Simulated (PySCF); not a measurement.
# Timings for C5H4NO: M06-L and PBE0

C5H4NO (SMILES O=c1[c]c[nH]cc1) has 11 atoms, and is taken here as neutral and with spin multiplicity 2. A run at the PBE0-D3(BJ)/def2-TZVP level (241 basis functions) finished in 45 s in PySCF, on 1 thread of an Arm Neoverse N1. Every run below took under five minutes.

Neighbour distances include: C–O 1.22 Å, C–N 1.36 to 1.37 Å, C–C 1.34 to 1.48 Å, N–H 1.01 Å. Single points, run with PySCF 2.14.0 (with in-house routines). Settings: def2-TZVP (241 functions); unrestricted; density fitting. Each one ran with 1 thread of an Arm Neoverse N1.
- M06-L: 2.0 min; energy −322.89374 hartree, dipole 6.96 D
- PBE0-D3(BJ): 45 s; energy −322.57682 hartree, dipole 7.22 D

No cost ratio is given, since the runs differ in settings.

Each time is the wall time of a single run on a shared host, where other jobs can slow it. The results hold for the settings shown, and need not be converged.
